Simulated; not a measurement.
# C2HOSi: results and run times by method

C2HOSi has 5 atoms, and is taken here as neutral and with spin multiplicity 2. A run at the CCSD(T)/def2-TZVPP level (149 basis functions) took 59 s, on 2 threads of an AMD EPYC 7R43 (Zen 3).

Neighbour distances: Si–C 1.83 Å, C–O 1.15 Å, C–C 1.32 Å, C–H 1.09 Å. Single points, computed with an electronic-structure code. Settings: def2-TZVPP (149 functions); unrestricted. Hardware for each run: 2 threads of an AMD EPYC 7R43 (Zen 3).
- PBE-D4: 3.8 s; energy −441.20065 hartree
- r²SCAN-D4: 8.5 s; energy −441.40487 hartree
- B3LYP-D4: 4.0 s; energy −441.53756 hartree
- PBE0-D4: 4.1 s; energy −441.21814 hartree
- ωB97M-V: 22 s; energy −441.44423 hartree
- CCSD(T) (8 frozen orbitals): 59 s; energy −440.75884 hartree, correlation energy −0.65457 hartree

No ratio to PBE-D4 is drawn for the higher levels, because of different settings or searches for a lower state.

The CCSD(T) run was launched with `dft run in.yaml --threads 2 --pin off --events-out ev --progress --plain --max-ram 4352MiB`.

Each time is the wall time of a single run on a host shared with other jobs, which makes it rough. The times of the program are those of a development build of December 2026. Unless noted, its times include a search for a lower state from other starts. The results hold for the settings shown, and need not be converged.
